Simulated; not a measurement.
# The cost of calculations on AlH2OCl2F

AlH2OCl2F has 7 atoms, and is taken here as neutral and with spin multiplicity 1. A geometry optimisation at the PBE0/def2-SVP level (92 basis functions) needed 33 s, on 2 threads of an Arm Neoverse V1. Every run below took under a minute.

Neighbour distances at the start: Al–Cl 2.07 to 2.19 Å, Al–F 1.65 Å, O–H 0.97 to 0.98 Å. No bond of normal length joins AlCl2F and H2O, which come within 2.57 Å. Geometry optimisation, run with an electronic-structure code. Settings: def2-SVP (92 functions). PBE0 took 33 s on 2 threads of an Arm Neoverse V1. Result: energy −1338.26498 hartree, dipole 5.23 D.

Neighbour distances at the start: Al–Cl 2.09 to 2.20 Å, Al–F 1.66 Å, O–H 0.98 to 0.99 Å. No bond of normal length joins AlCl2F and H2O, which come within 2.57 Å. Geometry optimisation, computed with an electronic-structure code. Settings: 6-31G* (91 functions). PBE-D4 took 15 s on 2 threads of an AMD EPYC 7B13 (Zen 3). Result: energy −1338.60430 hartree, dipole 5.25 D.

The PBE0/def2-SVP run was launched with `dft run input.yaml --threads 2 --pin off --max-ram 3072MiB --backend cpu --events-out ev --progress --plain --runs-dir out`.

Each time is the wall time of a single run on a host shared with other jobs, which makes it rough. The program was a development build of December 2026, and later builds may differ in speed. Unless noted, its times include a search for a lower state from other starts. The results hold for the settings shown, and need not be converged.
